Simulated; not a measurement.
# The cost of calculations on SnH3O3F

SnH3O3F has 8 atoms, and is taken here with a charge of −1 and with spin multiplicity 2. A run at the B2GP-PLYP/def2-TZVPD level (243 basis functions) took 18 s, on 4 threads of an Arm Neoverse N1. Every run below took under a minute.

Neighbour distances: Sn–F 1.93 Å, Sn–O 1.95 Å, O–H 0.97 Å. Single point, run with an electronic-structure code. Settings: def2-TZVPD (243 functions); unrestricted; no search from other starts; core potential. PBE0 took 9.6 s on 2 threads of an Intel Xeon Platinum 8259CL (Cascade Lake). Result: energy −541.55841 hartree.

Another geometry was used too. Neighbour distances: Sn–F 1.91 Å, Sn–O 1.93 to 1.94 Å, O–H 0.96 Å. Single point, computed with an electronic-structure code. Settings: def2-TZVPD (243 functions); unrestricted; core potential. B2GP-PLYP (8 frozen orbitals) took 18 s on 4 threads of an Arm Neoverse N1. Result: energy −541.37725 hartree.

The B2GP-PLYP run was launched with `dft run in.yaml --threads 4 --pin off --events-out ev --progress --plain --max-ram 10444MiB`.

Times are wall-clock times, each measured once on a shared host, where other jobs can slow it. The program was a development build of December 2026, and later builds may differ in speed. Unless noted, its times include a search for a lower state from other starts. The results hold for the settings shown, and need not be converged.
